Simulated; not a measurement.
# Timings for Si2H6O5: PBE, CCSD(T) and more

Si2H6O5 (SMILES O[SiH2]O[Si](O)(O)O) has 13 atoms, and is taken here as neutral and with spin multiplicity 1. A run at the CCSD(T)/def2-TZVPP level (323 basis functions) took 13 s, on one NVIDIA H100 GPU and 2 threads of an AMD EPYC 7R13 (Zen 3). Every run below took under a minute.

Neighbour distances: Si–O 1.62 to 1.65 Å, Si–H 1.48 Å, O–H 0.96 Å. Single points, run with an electronic-structure code. Hardware for each run: one NVIDIA H100 GPU and 2 threads of an AMD EPYC 7R13 (Zen 3).

| Method | Basis | Energy (hartree) | Correlation energy (hartree) | HOMO–LUMO gap (eV) | Dipole (D) | Wall time | Notes |
| --- | --- | --- | --- | --- | --- | --- | --- |
| PBE-D4 | def2-TZVPP (323 functions) | −958.53971 | – | 6.30 | 2.17 | 5.0 s | also forces |
| r²SCAN-D4 | def2-TZVPP (323 functions) | −959.01230 | – | 7.29 | 2.19 | 6.0 s | also forces |
| B3LYP-D4 | def2-TZVPP (323 functions) | −959.29919 | – | 8.12 | 2.15 | 4.8 s | also forces |
| PBE0-D4 | def2-TZVPP (323 functions) | −958.59958 | – | 8.69 | – | 3.2 s |  |
| ωB97X-V | def2-TZVPP (323 functions) | −959.01888 | – | 13.06 | – | 7.5 s |  |
| B2PLYP | def2-TZVPP (323 functions) | −958.76914 | – | – | – | 7.0 s | 15 frozen orbitals |
| MP2 | def2-QZVPP (605 functions) | −957.80450 | −1.54296 | – | – | 8.0 s | 15 frozen orbitals |
| CCSD(T) | def2-TZVPP (323 functions) | −957.72346 | −1.50017 | – | – | 13 s | 15 frozen orbitals |

No ratio to PBE-D4/def2-TZVPP is drawn for the higher levels, because of different settings or a GPU on a shared host.

The CCSD(T)/def2-TZVPP run was launched with `dft run in.yaml --threads 2 --pin off --events-out ev --progress --plain --max-ram 32768MiB --backend cuda --devices 0, --max-vram 18GiB`.

Each time is the wall time of a single run on a host shared with other jobs, which makes it rough. Other jobs may have used the GPU too. The program was a development build of December 2026, and later builds may differ in speed. Unless noted, its times include a search for a lower state from other starts. Results belong to these settings; their convergence is not shown here.
